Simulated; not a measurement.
Al2H2O3Cl2 at 10 levels of theory: results, times and hardware

Al2H2O3Cl2 has 9 atoms, and is taken here as neutral and with spin multiplicity 1. A run at the CCSD(T)/def2-QZVPP level (488 basis functions) finished in 23 s, on one NVIDIA H100 GPU and 4 threads of an AMD EPYC 7R13 (Zen 3). Every run below took under a minute.

Neighbour distances: Al–Cl 2.09 Å, Al–O 1.67 to 1.69 Å, O–H 0.96 Å. Single points, run with an electronic-structure code. Each run used one NVIDIA H100 GPU and 4 threads of an AMD EPYC 7R13 (Zen 3).

Method     Basis                       Energy (hartree)  Dipole (D)  Wall time  Notes
LDA        def2-TZVPP                  −1626.00186       2.11        1.5 s      also forces
PBE-D4     def2-TZVPP                  −1631.79591       2.07        1.3 s      also forces
B97M-V     def2-TZVPP                  −1632.25563       2.10        2.3 s      also forces
r²SCAN-D4  def2-TZVPP                  −1632.46728       2.13        1.8 s      also forces
B3LYP-D4   def2-TZVPP                  −1632.76742       2.09        1.8 s      also forces
PBE0-D4    def2-TZVPP                  −1631.91301       2.10        2.0 s      also forces
ωB97M-V    def2-TZVPP                  −1632.55452       2.10        2.5 s      also forces
PBE-QIDH   def2-TZVPP                  −1631.54453       –           1.8 s
MP2        def2-TZVPP                  −1630.37828       –           1.8 s
CCSD(T)    def2-TZVPP                  −1630.46145       –           3.4 s
CCSD(T)    def2-QZVPP (488 functions)  −1630.62219       –           23 s

No ratio to PBE-D4/def2-TZVPP is drawn for the higher levels, because of different settings or a GPU on a shared host.

Times are wall-clock times, each measured once on a host shared with other jobs, which makes it rough. Other jobs may have used the GPU too. The times of the program are those of a development build of December 2026. Unless noted, its times include a search for a lower state from other starts. Results belong to these settings; their convergence is not shown here.
